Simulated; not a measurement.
# BeFeRh2 at 2 levels of theory: results, times and hardware

The system is a crystal of composition BeFeRh2. A relaxation of cell and atoms at the r²SCAN level (4 atoms, 14×14×14 k mesh) finished in 3.2 min, on 1 thread of an Arm Neoverse V2. Every run below took under five minutes.

Starting cell: 4 atoms, space group Fm-3m, edges of 4.090 Å, angles of 60°, 12.09 Å³ per atom. Relaxations of cell and atoms, run with an electronic-structure code. Further output: populations. Settings: a 14×14×14 k mesh; spin-polarised.
- PBE (plane waves to 420 eV with PAW): 98 s on 1 thread of an Arm Neoverse V1; relaxed volume 12.26 Å³/atom, no gap, net moment 4.10 μB
- r²SCAN (plane waves to 500 eV with PAW): 3.2 min on 1 thread of an Arm Neoverse V2; relaxed volume 12.06 Å³/atom, no gap, net moment 4.21 μB

No cost ratio is given, since the runs differ in hardware and settings.

The r²SCAN run was launched with `dft run input.yaml --threads 1 --pin off --max-ram 2560MiB --backend cpu --events-out ev --progress --plain --runs-dir out`.

Times are wall-clock times, each measured once on a shared host, where other jobs can slow it. The program was a development build of December 2026, and later builds may differ in speed. With spin, its times can include a search for a lower state. Some runs may not have reached the lowest state. The results hold for the settings shown, and need not be converged.
